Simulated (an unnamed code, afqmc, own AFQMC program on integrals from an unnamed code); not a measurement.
# Timings for C2H6GeO2: PBE, CCSD(T) and more

C2H6GeO2 has 11 atoms, and is taken here with a charge of +1 and with spin multiplicity 2. A run at the CCSD(T)/def2-TZVPP level (256 basis functions) needed 36 s in the unnamed code, on one NVIDIA H100 GPU and 1 thread of an AMD EPYC 7R13 (Zen 3).

Neighbour distances include: Ge–O 1.84 Å, C–O 1.21 to 1.33 Å, C–C 1.50 Å, Ge–H 1.53 Å. The geometry need not be a minimum. Single points, computed with the unnamed code. Settings: unrestricted. Hardware for each run: one NVIDIA H100 GPU and 1 thread of an AMD EPYC 7R13 (Zen 3).

| Method | Basis | Energy (hartree) | Correlation energy (hartree) | Wall time | Notes |
| --- | --- | --- | --- | --- | --- |
| PBE | def2-TZVP (208 functions) | −2306.45361 | – | 5.5 s |  |
| r²SCAN | def2-TZVP (208 functions) | −2306.90356 | – | 8.5 s |  |
| B3LYP | def2-TZVP (208 functions) | −2307.07626 | – | 8.5 s |  |
| PBE0 | def2-TZVP (208 functions) | −2306.50742 | – | 8.0 s |  |
| ωB97M-V | def2-TZVP (208 functions) | −2306.81923 | – | 11 s |  |
| B2PLYP | def2-TZVP (208 functions) | −2306.43505 | – | 13 s | 18 frozen orbitals |
| MP2 | def2-QZVPP (497 functions) | −2305.09288 | −0.91167 | 17 s | 18 frozen orbitals |
| CCSD(T) | def2-TZVPP (256 functions) | −2305.06235 | −0.93446 | 36 s | 18 frozen orbitals |

No ratio to PBE/def2-TZVP is drawn for the higher levels, because of different settings or searches for a lower state.

The geometry is the same as above. Single point, computed with afqmc (an in-house AFQMC program). Settings: def2-SVP (118 functions); unrestricted; 29 correlated electrons; integrals made beforehand. AFQMC/CISD (phaseless, with the CISD trial state; statistical error 0.72 millihartree) result: energy −2304.34741 hartree.

The CCSD(T)/def2-TZVPP run was launched with `dft run in.yaml --threads 1 --pin off --events-out ev --progress --plain --max-ram 24576MiB --backend cuda --devices 0, --max-vram 18GiB`.

Each time is the wall time of a single run on a shared host, where other jobs can slow it. Other jobs may have used the GPU too. The unnamed code was a development build of December 2026, and later builds may differ in speed. Unless noted, its times include a search for a lower state from other starts. The results hold for the settings shown, and need not be converged.
